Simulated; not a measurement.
# How long does PBE0 take for LiAl2?

LiAl2 has 3 atoms, and is taken here with a charge of +1 and with spin multiplicity 1. A run at the PBE0-D4/def2-TZVP level (88 basis functions) took 0.78 s, on 4 threads of an Arm Neoverse V2, building on an earlier run. Every run below took under ten seconds.

Neighbour distances: Al–Al 2.61 Å. No bond of normal length joins Al2 and Li, which come within 3.37 Å. Single points, run with an electronic-structure code. Settings: def2-TZVP (88 functions); no search from other starts; started from an earlier run. Each run used 4 threads of an Arm Neoverse V2.

| Method | Energy (hartree) | HOMO–LUMO gap (eV) | Wall time |
| --- | --- | --- | --- |
| PBE-D4 | −491.82287 | 0.44 | 0.80 s |
| PBE0-D4 | −491.86254 | 1.78 | 0.78 s |

No ratio is drawn from the two times, because of a start from an earlier run.

The PBE0-D4 run was launched with `dft run in.yaml --threads 4 --pin off --events-out ev --progress --plain --max-ram 3916MiB`.

Times are wall-clock times, each measured once on a host shared with other jobs, which makes it rough. The program was a development build of December 2026, and later builds may differ in speed. The results hold for the settings shown, and need not be converged.
